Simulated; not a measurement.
# Timings for AlSiH4: PBE, CCSD(T) and more

AlSiH4 has 6 atoms, and is taken here as neutral and with spin multiplicity 2. A run at the CCSD(T)/def2-TZVPP level (140 basis functions) took 11 s, on 2 threads of an Intel Xeon 6975P-C (Granite Rapids). Every run below took under a minute.

Neighbour distances: Al–Si 2.30 Å, Si–H 1.61 Å, Al–H 1.60 Å, H–H 0.75 Å. No bond of normal length joins AlSiH2 and H2, which come within 2.77 Å. Single points, run with an electronic-structure code. Settings: def2-TZVPP (140 functions); unrestricted. Each one ran with 2 threads of an Intel Xeon 6975P-C (Granite Rapids).

| Method | Energy (hartree) | Correlation energy (hartree) | Wall time | Notes |
| --- | --- | --- | --- | --- |
| PBE-D4 | −533.93427 | – | 1.1 s |  |
| r²SCAN-D4 | −534.16387 | – | 3.0 s |  |
| B3LYP-D4 | −534.27701 | – | 1.7 s |  |
| PBE0-D4 | −533.98204 | – | 2.0 s |  |
| ωB97M-V | −534.16240 | – | 4.9 s |  |
| CCSD(T) | −533.32803 | −0.25741 | 11 s | 10 frozen orbitals |

No ratio to PBE-D4 is drawn for the higher levels, because of different settings or searches for a lower state.

The CCSD(T) run was launched with `dft run in.yaml --threads 2 --pin off --events-out ev --progress --plain --max-ram 4352MiB`.

Each time is the wall time of a single run on a host shared with other jobs, which makes it rough. The program was a development build of December 2026, and later builds may differ in speed. Unless noted, its times include a search for a lower state from other starts. Results belong to these settings; their convergence is not shown here.
